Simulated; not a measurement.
How long does CCSD(T) take for C4H8N2?

C4H8N2 (SMILES C=C(C)NC=N) has 14 atoms, and is taken here as neutral and with spin multiplicity 1. A run at the CCSD(T)/def2-TZVPP level (298 basis functions) took 18 min, on 4 threads of an Arm Neoverse V1.

Neighbour distances: C–N 1.27 to 1.40 Å, C–C 1.34 to 1.49 Å, N–H 1.01 Å, C–H 1.08 to 1.10 Å. Single points, run with an electronic-structure code. Each run used 4 threads of an Arm Neoverse V1.

Method     Basis                       Energy (hartree)  Correlation energy (hartree)  HOMO–LUMO gap (eV)  Dipole (D)  Wall time  Notes
PBE-D4     def2-TZVPP (298 functions)  −266.49166        –                             4.07                2.14        3.4 s      also forces
r²SCAN-D4  def2-TZVPP (298 functions)  −266.66738        –                             4.46                2.18        6.0 s      also forces
B3LYP-D4   def2-TZVPP (298 functions)  −266.84727        –                             5.68                2.25        6.5 s      also forces
PBE0-D4    def2-TZVPP (298 functions)  −266.51086        –                             6.11                –           3.9 s
ωB97X-V    def2-TZVPP (298 functions)  −266.73822        –                             10.51               –           9.5 s
B2PLYP     def2-TZVPP (298 functions)  −266.59011        –                             –                   –           8.0 s      6 frozen orbitals
MP2        def2-QZVPP (582 functions)  −266.25337        −1.13997                      –                   –           40 s       6 frozen orbitals
CCSD(T)    def2-TZVPP (298 functions)  −266.25955        −1.15841                      –                   –           18 min     6 frozen orbitals

At the same numerical settings on the same kind of machine, r²SCAN-D4/def2-TZVPP took about 1.8 times as long as PBE-D4/def2-TZVPP, and B3LYP-D4/def2-TZVPP about 1.9 times. No ratio to PBE-D4/def2-TZVPP is drawn for the other higher levels, since the runs differ in settings.

The CCSD(T)/def2-TZVPP run was launched with:
    dft run in.yaml --threads 4 --pin off --events-out ev --progress --plain --max-ram 10444MiB

Times are wall-clock times, each measured once on a host shared with other jobs, which makes it rough. The times of the program are those of a development build of December 2026. Unless noted, its times include a search for a lower state from other starts. The results hold for the settings shown, and need not be converged.
